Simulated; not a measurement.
The cost of calculations on CH3AlFSi

CH3AlFSi (SMILES [F][Al+][CH2][SiH]) has 7 atoms, and is taken here with a charge of +1 and with spin multiplicity 1. A run at the r²SCAN-D4/def2-SVP level (79 basis functions) took 1.1 s, on 1 thread of an Intel Xeon 6975P-C (Granite Rapids). Every run below took under ten seconds.

Neighbour distances include: Al–F 1.63 Å, Si–C 1.92 Å, Al–C 2.06 Å, Si–H 1.47 Å. Single points, computed with an electronic-structure code. Each one ran with 1 thread of an Intel Xeon 6975P-C (Granite Rapids).

Method     Basis                    Energy (hartree)  HOMO–LUMO gap (eV)  Wall time  Notes
r²SCAN-D4  def2-SVP (79 functions)  −670.97947        2.05                1.1 s      no search from other starts
HF         STO-3G (31 functions)    −661.61431        –                   0.12 s

No ratio is drawn from the two times, since the runs differ in settings.

The r²SCAN-D4/def2-SVP run was launched with:
    dft run input.yaml --threads 1 --pin off --max-ram 2610MiB --events-out events.jsonl --progress --plain --runs-dir runs

Times are wall-clock times, each measured once on a host shared with other jobs, which makes it rough. The program was a development build of December 2026, and later builds may differ in speed. Unless noted, its times include a search for a lower state from other starts. The results hold for the settings shown, and need not be converged.
